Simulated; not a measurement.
The cost of calculations on CH7ClO2Si2

CH7ClO2Si2 (SMILES O[SiH2]C[SiH](O)Cl) has 13 atoms, and is taken here as neutral and with spin multiplicity 1. A run at the CCSD(T)/def2-TZVPP level (317 basis functions) needed 11 s, on one NVIDIA H100 GPU and 2 threads of an AMD EPYC 7R13 (Zen 3). Every run below took under a minute.

Neighbour distances include: Si–Cl 2.07 Å, Si–O 1.63 to 1.67 Å, Si–C 1.86 Å, Si–H 1.48 to 1.49 Å. Single points, computed with an electronic-structure code. Each one ran with one NVIDIA H100 GPU and 2 threads of an AMD EPYC 7R13 (Zen 3).

Method     Basis                       Energy (hartree)  Correlation energy (hartree)  HOMO–LUMO gap (eV)  Dipole (D)  Wall time  Notes
PBE-D4     def2-TZVPP (317 functions)  −1231.54678       –                             6.13                3.00        6.5 s      also forces
r²SCAN-D4  def2-TZVPP (317 functions)  −1232.07324       –                             6.96                3.08        6.5 s      also forces
PBE0-D4    def2-TZVPP (317 functions)  −1231.65198       –                             8.33                –           8.0 s
ωB97M-V    def2-TZVPP (317 functions)  −1232.11807       –                             12.09               3.11        14 s       also forces
ωB97X-V    def2-TZVPP (317 functions)  −1232.02922       –                             12.65               –           8.0 s
B2PLYP     def2-TZVPP (317 functions)  −1231.74413       –                             –                   –           10 s       18 frozen orbitals
MP2        def2-QZVPP (591 functions)  −1230.56124       −1.18040                      –                   –           13 s       18 frozen orbitals
CCSD(T)    def2-TZVPP (317 functions)  −1230.52844       −1.18800                      –                   –           11 s       18 frozen orbitals

No ratio to PBE-D4/def2-TZVPP is drawn for the higher levels, because of different settings or a GPU on a shared host. A busy host probably lengthened several of these runs.

The CCSD(T)/def2-TZVPP run was launched with:
    dft run in.yaml --threads 2 --pin off --events-out ev --progress --plain --max-ram 32768MiB --backend cuda --devices 0, --max-vram 18GiB

Times are wall-clock times, each measured once on a host shared with other jobs, which makes it rough. Other jobs may have used the GPU too. The times of the program are those of a development build of December 2026. Unless noted, its times include a search for a lower state from other starts. The results hold for the settings shown, and need not be converged.
